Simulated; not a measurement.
# How long does HSE06 take for TiB63N64?

The system is a supercell of composition TiB63N64 with a charge of −1 per cell. A run at the HSE06 level (128 atoms, 1×1×1 shifted k mesh) took 28 s, on one NVIDIA H100 GPU and 4 threads of an AMD EPYC 7R13 (Zen 3), building on an earlier run.

Cell: 128 atoms, edges of 9.953, 9.953 and 12.991 Å, angles of 90°, 90° and 120°, 8.71 Å³ per atom. Single points with forces, computed with an electronic-structure code. Settings: no spin polarisation. Each one ran with one NVIDIA H100 GPU and 4 threads of an AMD EPYC 7R13 (Zen 3).

| Method | Basis | k mesh | Gap (eV) | Largest force (eV/Å) | Wall time | Notes |
| --- | --- | --- | --- | --- | --- | --- |
| PBE | PAW (an earlier set), 420 eV | 2×2×2 shifted | 0.38 | 0.123 | 9.2 s | started from an earlier run; also populations and analysis of states |
| r²SCAN | PAW (an earlier set), 500 eV | 1×1×1 shifted | 0.66 | 0.287 | 4.3 s |  |
| HSE06 | PAW (an earlier set), 420 eV | 1×1×1 shifted | 1.65 | 0.403 | 28 s | started from an earlier run; also populations and analysis of states |

No ratio to PBE is drawn for r²SCAN or HSE06, since the runs differ in settings.

Each time is the wall time of a single run on a host shared with other jobs, which makes it rough. Other jobs may have used the GPU too. The program was a development build of December 2026, and later builds may differ in speed. Gaps lie between the cell's highest filled and lowest empty level on the k mesh. The 1×1×1 mesh is coarse, and a denser one would cost more. Results belong to these settings; their convergence is not shown here.
